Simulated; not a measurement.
How long does RPA@PBE take for C6H16MnN6?

C6H16MnN6 has 29 atoms, and is taken here as neutral and with spin multiplicity 2. A run at the RPA@PBE/def2-TZVP level (513 basis functions) took 12 s, on one NVIDIA H100 GPU and 2 threads of an AMD EPYC 7R13 (Zen 3), building on an earlier run.

Neighbour distances include: Mn–N 2.07 Å, Mn–C 1.95 Å, C–N 1.19 to 1.48 Å, C–C 1.52 Å. Single points, computed with an electronic-structure code. Settings: unrestricted; no search from other starts. Each one ran with one NVIDIA H100 GPU and 2 threads of an AMD EPYC 7R13 (Zen 3).

Method      Basis                      Energy (hartree)  Correlation energy (hartree)  Wall time  Notes
PBE-D4      def2-TZVP (513 functions)  −1717.16222       –                             8.0 s      density fitting; started from an earlier run
r²SCAN-D4   def2-TZVP (513 functions)  −1717.72625       –                             9.5 s      density fitting; started from an earlier run
HF          STO-3G (94 functions)      −1693.66137       –                             2.3 s
HSE06-D4    def2-TZVP (513 functions)  −1717.14124       –                             8.0 s      density fitting; started from an earlier run
PBE0-D4     def2-TZVP (513 functions)  −1717.18165       –                             7.5 s      density fitting; started from an earlier run
r²SCAN0-D4  def2-TZVP (513 functions)  −1717.59642       –                             15 s       density fitting; started from an earlier run
MP2         def2-TZVP (513 functions)  −1715.88013       −2.69920                      9.0 s      17 frozen orbitals; started from an earlier run
RPA@PBE     def2-TZVP (513 functions)  −1717.23944       −4.33237                      12 s       17 frozen orbitals; started from an earlier run

No ratio to PBE-D4/def2-TZVP is drawn for the higher levels, because of different settings or a start from an earlier run. ⟨S²⟩ of the unrestricted determinant reaches 2.85, against 0.75 for a pure spin state.

The RPA@PBE/def2-TZVP run was launched with:
    dft run in.yaml --threads 2 --pin off --events-out ev --progress --plain --max-ram 22528MiB --backend cuda --devices 0, --max-vram 18GiB

Each time is the wall time of a single run on a host shared with other jobs, which makes it rough. Other jobs may have used the GPU too. The times of the program are those of a development build of December 2026. Results belong to these settings; their convergence is not shown here.
